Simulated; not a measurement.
# What r²SCAN and PBE0 cost for C4H6N2SSi

C4H6N2SSi (SMILES C=Nc1ncsc1[SiH3]) has 14 atoms, and is taken here as neutral and with spin multiplicity 3, which need not be its ground state. A run at the PBE0/def2-SVPD level (219 basis functions) needed 16 s, on 4 threads of an Arm Neoverse V1.

Neighbour distances include: C–S 1.73 to 1.76 Å, Si–C 1.88 Å, C–N 1.28 to 1.39 Å, C–C 1.40 Å. Single point, computed with an electronic-structure code. Settings: def2-SVPD (219 functions); unrestricted. PBE0 took 16 s on 4 threads of an Arm Neoverse V1. Result: energy −952.12093 hartree.

Another geometry was used too. Neighbour distances include: C–S 1.72 to 1.74 Å, Si–C 1.88 Å, C–N 1.26 to 1.37 Å, C–C 1.38 Å. Single point, run with an electronic-structure code. Settings: def2-SVP (150 functions); unrestricted; no search from other starts. r²SCAN-D4 took 6.0 s on 4 threads of an Arm Neoverse V1. Result: energy −952.46879 hartree.

The PBE0/def2-SVPD run was launched with `dft run input.yaml --threads 4 --pin off --max-ram 7830MiB --events-out events.jsonl --progress --plain --runs-dir runs`.

Times are wall-clock times, each measured once on a shared host, where other jobs can slow it. The program was a development build of December 2026, and later builds may differ in speed. Unless noted, its times include a search for a lower state from other starts. The results hold for the settings shown, and need not be converged.
